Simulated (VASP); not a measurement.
How long does r²SCAN take for Ag3Zn?

The system is a crystal of composition Ag3Zn. A relaxation of cell and atoms at the r²SCAN level (4 atoms, 5×5×5 k mesh) needed 2.5 min in VASP, with 1 MPI rank on an Intel Xeon Platinum 8259CL (Cascade Lake).

Starting cell: 4 atoms, space group Pm-3m, edges of 4.041 Å, angles of 90°, 16.50 Å³ per atom. Relaxations of cell and atoms, computed with VASP 6.6.1. Settings: no spin polarisation.

Method  Basis                 k mesh    Relaxed volume (Å³/atom)  Gap (eV)  Wall time  Hardware
LDA     PAW (Ag, Zn), 500 eV  6×6×6     15.38                     none      54 s       1 MPI rank, Intel Xeon
PBEsol  PAW (Ag, Zn), 500 eV  12×12×12  15.96                     none      2.9 min    1 MPI rank, AMD EPYC (Zen 5)
r²SCAN  PAW (Ag, Zn), 600 eV  5×5×5     16.44                     none      2.5 min    1 MPI rank, Intel Xeon Platinum 8259CL (Cascade Lake)

No ratio to LDA is drawn for r²SCAN, since the runs differ in hardware and settings. The time of r²SCAN includes a first step with PBE, which took 18 s.

Each step of the r²SCAN run was launched with:
    mpirun -np 1 vasp_std > vasp.out

Times are wall-clock times, each measured once on a shared host, where other jobs can slow it. The results hold for the settings shown, and need not be converged.
